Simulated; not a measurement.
# C4H4ClFN2: results and run times by method

C4H4ClFN2 (SMILES Cc1nc(F)c(Cl)[nH]1) has 12 atoms, and is taken here as neutral and with spin multiplicity 1. A run at the CCSD(T)/def2-SVP level (136 basis functions) needed 26 s, on 4 threads of an Arm Neoverse V1. Every run below took under a minute.

Neighbour distances include: C–Cl 1.70 Å, C–F 1.31 Å, C–N 1.32 to 1.38 Å, C–C 1.37 to 1.49 Å. Single points, run with an electronic-structure code. Hardware for each run: 4 threads of an Arm Neoverse V1.

| Method | Basis | Energy (hartree) | Correlation energy (hartree) | Wall time | Notes |
| --- | --- | --- | --- | --- | --- |
| MP2 | def2-TZVPP (315 functions) | −823.24625 | −1.47189 | 7.8 s | 12 frozen orbitals |
| CCSD(T) | def2-SVP (136 functions) | −822.44227 | −1.24773 | 26 s | 12 frozen orbitals |

No cost ratio is given, since the runs differ in settings.

Another geometry was used too. Neighbour distances include: C–Cl 1.71 Å, C–F 1.33 Å, C–N 1.31 to 1.38 Å, C–C 1.37 to 1.48 Å. Single point, computed with an electronic-structure code. Settings: def2-SVP (136 functions); no search from other starts. r²SCAN-D4 took 1.9 s on 4 threads of an Arm Neoverse V1. Result: energy −823.74086 hartree.

The CCSD(T)/def2-SVP run was launched with `dft run input.yaml --threads 4 --pin off --max-ram 7830MiB --events-out events.jsonl --progress --plain --runs-dir runs`.

Each time is the wall time of a single run on a host shared with other jobs, which makes it rough. The times of the program are those of a development build of December 2026. Unless noted, its times include a search for a lower state from other starts. The results hold for the settings shown, and need not be converged.
